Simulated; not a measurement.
How long does r²SCAN take for CaHf31O63?

The system is a supercell of composition CaHf31O63 with a charge of +1 per cell. A run at the r²SCAN level (95 atoms, 1×1×1 k mesh) finished in 24 s, on one NVIDIA H100 GPU and 4 threads of an AMD EPYC 7R13 (Zen 3). Every run below took under a minute.

Cell: 95 atoms, edges of 10.323, 10.425 and 10.705 Å, angles of 90°, 99.7° and 90°, 11.96 Å³ per atom. Single points with forces, run with an electronic-structure code. Settings: spin-polarised; total moment held. Hardware for each run: one NVIDIA H100 GPU and 4 threads of an AMD EPYC 7R13 (Zen 3).

Method  Basis                         k mesh         Gap (eV)  Largest force (eV/Å)  Net moment (μB)  Wall time  Notes
PBE     PAW (an earlier set), 420 eV  2×2×2 shifted  0.02      0.050                 1.00             46 s       started from an earlier run; also populations, field gradients and analysis of states
r²SCAN  PAW (an earlier set), 500 eV  1×1×1          0.10      0.247                 1.00             24 s

No cost ratio is given, since the runs differ in settings.

Each time is the wall time of a single run on a host shared with other jobs, which makes it rough. Other jobs may have used the GPU too. The times of the program are those of a development build of December 2026. With spin, its times can include a search for a lower state. Gaps lie between the cell's highest filled and lowest empty level on the k mesh. The results hold for the settings shown, and need not be converged.
